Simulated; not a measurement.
# CH10GeSi: results and run times by method

CH10GeSi has 13 atoms, and is taken here as neutral and with spin multiplicity 1. A geometry optimisation at the PBE0-D4/def2-SVP level (114 basis functions) finished in 20 s, on 4 threads of an Arm Neoverse V1. Every run below took under a minute.

Neighbour distances at the start: Ge–C 1.96 Å, Ge–H 1.54 Å, Si–H 1.47 to 1.50 Å, C–H 1.10 Å. No bond of normal length joins CH6Ge and SiH4, which come within 2.08 Å. Geometry optimisation, computed with an electronic-structure code. Settings: def2-SVP (114 functions). PBE0-D4 took 20 s on 4 threads of an Arm Neoverse V1. Result: energy −2409.76116 hartree, dipole 0.68 D.

Neighbour distances at the start: Ge–C 1.97 Å, Ge–H 1.54 to 1.55 Å, Si–H 1.47 to 1.49 Å, C–H 1.10 Å. No bond of normal length joins CH6Ge and SiH4, which come within 1.87 Å. Geometry optimisation, run with an electronic-structure code. Settings: def2-SVP (114 functions). B3LYP took 13 s on 4 threads of an AMD EPYC 9R45 (Zen 5). Result: energy −2410.27930 hartree, dipole 0.74 D.

The PBE0-D4 run was launched with `dft run input.yaml --threads 4 --pin off --max-ram 5120MiB --backend cpu --events-out ev --progress --plain --runs-dir out`.

Times are wall-clock times, each measured once on a shared host, where other jobs can slow it. The times of the program are those of a development build of December 2026. Unless noted, its times include a search for a lower state from other starts. Results belong to these settings; their convergence is not shown here.
